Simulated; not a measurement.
# The cost of calculations on C4H12Cl2NiSe2

C4H12Cl2NiSe2 has 21 atoms, and is taken here with a charge of −1 and with spin multiplicity 2. A run at the B2PLYP/def2-TZVP level (411 basis functions) finished in 4.6 s, on one NVIDIA H100 GPU and 2 threads of an AMD EPYC 7R13 (Zen 3), building on an earlier run. Every run below took under ten seconds.

Neighbour distances: Ni–Se 2.32 Å, Ni–Cl 2.19 Å, C–Se 1.96 Å, C–H 1.11 Å. Single points, computed with an electronic-structure code. Settings: def2-TZVP (411 functions); unrestricted; no search from other starts; density fitting. Hardware for each run: one NVIDIA H100 GPU and 2 threads of an AMD EPYC 7R13 (Zen 3).

| Method | Energy (hartree) | Wall time | Notes |
| --- | --- | --- | --- |
| LDA | −7377.79781 | 2.7 s | started from an earlier run |
| PBE-D4 | −7390.22872 | 4.1 s | started from an earlier run |
| r²SCAN-D4 | −7391.57226 | 3.9 s | started from an earlier run |
| BHLYP-D4 | −7391.55673 | 4.0 s | started from an earlier run |
| PBE0-D4 | −7390.45730 | 4.1 s |  |
| B2PLYP | −7390.33719 | 4.6 s | 37 frozen orbitals; started from an earlier run |

No ratio to PBE-D4 is drawn for the higher levels, because of different settings or a start from an earlier run. The highest filled level lies above zero in at least one run, where the extra charge is then held only by the finite basis.

The B2PLYP run was launched with `dft run in.yaml --threads 2 --pin off --events-out ev --progress --plain --max-ram 22528MiB --backend cuda --devices 0, --max-vram 18GiB`.

Each time is the wall time of a single run on a host shared with other jobs, which makes it rough. Other jobs may have used the GPU too. The program was a development build of December 2026, and later builds may differ in speed. The results hold for the settings shown, and need not be converged.
